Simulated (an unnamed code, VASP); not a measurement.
# What r²SCAN cost for BaSr3O4

The system is a crystal of composition BaSr3O4. A relaxation of cell and atoms at the r²SCAN+rVV10 level (8 atoms, 6×4×6 k mesh) finished in 3.2 h in VASP, with 1 MPI rank on an Intel Xeon.

Starting cell: 8 atoms, space group C2/m, edges of 3.681, 6.407 and 6.390 Å, angles of 99.7°, 106.7° and 90°, 17.76 Å³ per atom. Relaxation of cell and atoms, run with VASP 6.6.1. Settings: plane waves to 660 eV with PAW (Ba_sv, O, Sr_sv); a 6×4×6 k mesh; no spin polarisation. r²SCAN+rVV10 took 3.2 h with 1 MPI rank on an Intel Xeon. Result: relaxed volume 18.17 Å³/atom, gap 3.21 eV.

The time of r²SCAN+rVV10 includes a first relaxation with PBE, which took 41 min.

Starting cell: 8 atoms, space group P1, edges of 3.689, 6.380 and 6.340 Å, angles of 100.1°, 107.1° and 90.8°, 17.51 Å³ per atom. Relaxation of cell and atoms, computed with the unnamed code. Settings: plane waves to 420 eV with PAW; a 6×4×6 k mesh; no spin polarisation; PBEsol. Result: relaxed volume 17.75 Å³/atom, gap 2.78 eV.

Each step of the r²SCAN+rVV10 run was launched with `mpirun -np 1 vasp_std > vasp.out`.

Times are wall-clock times, each measured once on a host shared with other jobs, which makes it rough. The unnamed code was a development build of December 2026. Gaps are read on the k mesh, which can miss the band edges. Results belong to these settings; their convergence is not shown here.
